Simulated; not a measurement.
# B5N4: results and run times by method

B5N4 has 9 atoms, and is taken here with a charge of +1 and with spin multiplicity 1. A run at the CCSD(T)/def2-SVP level (126 basis functions) took 4.5 s, on 4 threads of an Intel Xeon 6975P-C (Granite Rapids), building on an earlier run. Every run below took under ten seconds.

Neighbour distances: B–N 1.27 to 1.45 Å, B–B 1.95 Å. Single points, computed with an electronic-structure code. Settings: no search from other starts; started from an earlier run. Each one ran with 4 threads of an Intel Xeon 6975P-C (Granite Rapids).

| Method | Basis | Energy (hartree) | Correlation energy (hartree) | HOMO–LUMO gap (eV) | Wall time | Notes |
| --- | --- | --- | --- | --- | --- | --- |
| PBE-D4 | def2-TZVP (279 functions) | −342.66368 | – | – | 1.7 s | also forces |
| r²SCAN-D4 | def2-TZVP (279 functions) | −342.89501 | – | – | 2.7 s |  |
| PBE0-D4 | def2-TZVP (279 functions) | −342.66319 | – | 0.56 | 2.6 s |  |
| ωB97M-V | def2-TZVP (279 functions) | −343.00591 | – | 3.82 | 6.0 s |  |
| ωB97X-V | def2-TZVP (279 functions) | −342.97745 | – | 4.13 | 4.7 s |  |
| MP2 | def2-TZVP (279 functions) | −342.23926 | −1.14509 | – | 2.9 s | 9 frozen orbitals |
| CCSD(T) | def2-SVP (126 functions) | −341.74684 | −1.03090 | – | 4.5 s | 9 frozen orbitals |

No ratio to PBE-D4/def2-TZVP is drawn for the higher levels, since the runs differ in settings.

The CCSD(T)/def2-SVP run was launched with `dft run in.yaml --threads 4 --pin off --events-out ev --progress --plain --max-ram 4787MiB`.

Times are wall-clock times, each measured once on a shared host, where other jobs can slow it. The times of the program are those of a development build of December 2026. Results belong to these settings; their convergence is not shown here.
